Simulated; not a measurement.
How long does PBE0 take for C60H22S20?

C60H22S20 (SMILES c1cc2sc(-c3cc4sc(-c5cc6sc(-c7cc8sc(-c9cc%10sc(-c%11cc%12sc(-c%13cc%14sc(-c%15cc%16sc(-c%17cc%18sc(-c%19cc%20sccc%20s%19)cc%18s%17)cc%16s%15)cc%14s%13)cc%12s%11)cc%10s9)cc8s7)cc6s5)cc4s3)cc2s1) has 102 atoms, and is taken here as neutral and with spin multiplicity 3, which need not be its ground state. A run at the PBE0-D4/def2-SVP level (1310 basis functions) took 68 s, on one NVIDIA H100 GPU and 11 threads of an AMD EPYC 7R13 (Zen 3). Every run below took under five minutes.

Neighbour distances: C–S 1.74 to 1.77 Å, C–C 1.38 to 1.44 Å, C–H 1.10 Å. Single points, run with an electronic-structure code. Settings: def2-SVP (1310 functions); unrestricted; no search from other starts; density fitting. Each run used one NVIDIA H100 GPU and 11 threads of an AMD EPYC 7R13 (Zen 3).

Method   Energy (hartree)  Wall time  Notes
PBE-D4   −10253.39429      18 s       started from an earlier run
PBE0-D4  −10254.07917      68 s

No ratio is drawn from the two times, since the runs differ in settings.

The PBE0-D4 run was launched with:
    dft run in.yaml --threads 11 --pin off --events-out ev --progress --plain --max-ram 166912MiB --backend cuda --devices 0, --max-vram 75GiB

Times are wall-clock times, each measured once on a shared host, where other jobs can slow it. The program was a development build of December 2026, and later builds may differ in speed. The results hold for the settings shown, and need not be converged.
